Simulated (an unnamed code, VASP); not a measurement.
How long does r²SCAN take for Mo4?

The system is a slab of composition Mo4. A relaxation of the atoms at the r²SCAN+rVV10 level (4 atoms, 12×12×1 k mesh) finished in 2.0 h in VASP, with 2 MPI ranks on an Intel Xeon Platinum 8488C (Sapphire Rapids).

Starting cell: 4 atoms, edges of 3.114, 3.114 and 26.076 Å, angles of 90°. Relaxation of the atoms, computed with VASP 6.6.1. Settings: plane waves to 520 eV with PAW (Mo_sv); a 12×12×1 k mesh; no spin polarisation. r²SCAN+rVV10 took 2.0 h with 2 MPI ranks on an Intel Xeon Platinum 8488C (Sapphire Rapids). Result: no gap.

Another structure of this composition, at the start: 4 atoms, edges of 2.757, 2.757 and 28.507 Å, angles of 90°, 90° and 109.5°. Relaxation of the atoms, run with the unnamed code. Further output: fields on a grid. Settings: plane waves to 420 eV with PAW (an earlier set); a 14×14×1 k mesh; no spin polarisation; PBE. Result: no gap.

The r²SCAN+rVV10 run was launched with:
    mpirun -np 2 vasp_std > vasp.out

Each time is the wall time of a single run on a host shared with other jobs, which makes it rough. The unnamed code was a development build of December 2026. Results belong to these settings; their convergence is not shown here.
